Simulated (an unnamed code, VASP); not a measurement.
# Cd2Sb3As at 2 levels of theory: results, times and hardware

The system is a crystal of composition Cd2Sb3As. A relaxation of cell and atoms at the r²SCAN+rVV10 level (6 atoms, 6×6×2 k mesh) took 45 min in VASP, with 1 MPI rank on an Intel Xeon.

Starting cell: 6 atoms, space group P3m1, edges of 4.093, 4.093 and 10.809 Å, angles of 90°, 90° and 60°, 26.14 Å³ per atom. Relaxation of cell and atoms, computed with VASP 6.6.1. Settings: plane waves to 550 eV with PAW (As, Cd, Sb); a 6×6×2 k mesh; no spin polarisation. r²SCAN+rVV10 took 45 min with 1 MPI rank on an Intel Xeon. Result: relaxed volume 26.77 Å³/atom, no gap.

The time of r²SCAN+rVV10 includes a first relaxation with PBE, which took 8.5 min.

Starting cell: 6 atoms, space group Cm, edges of 3.908, 3.908 and 12.040 Å, angles of 91.2°, 91.2° and 69.4°, 28.68 Å³ per atom. Relaxation of cell and atoms, computed with the unnamed code. Settings: plane waves to 420 eV with PAW; a 6×6×2 k mesh; no spin polarisation; PBEsol on 2 threads of an Intel Xeon Platinum 8175M (Skylake). Result: relaxed volume 26.14 Å³/atom, no gap.

Each step of the r²SCAN+rVV10 run was launched with `mpirun -np 1 vasp_std > vasp.out`.

Each time is the wall time of a single run on a host shared with other jobs, which makes it rough. The unnamed code was a development build of December 2026. Results belong to these settings; their convergence is not shown here.
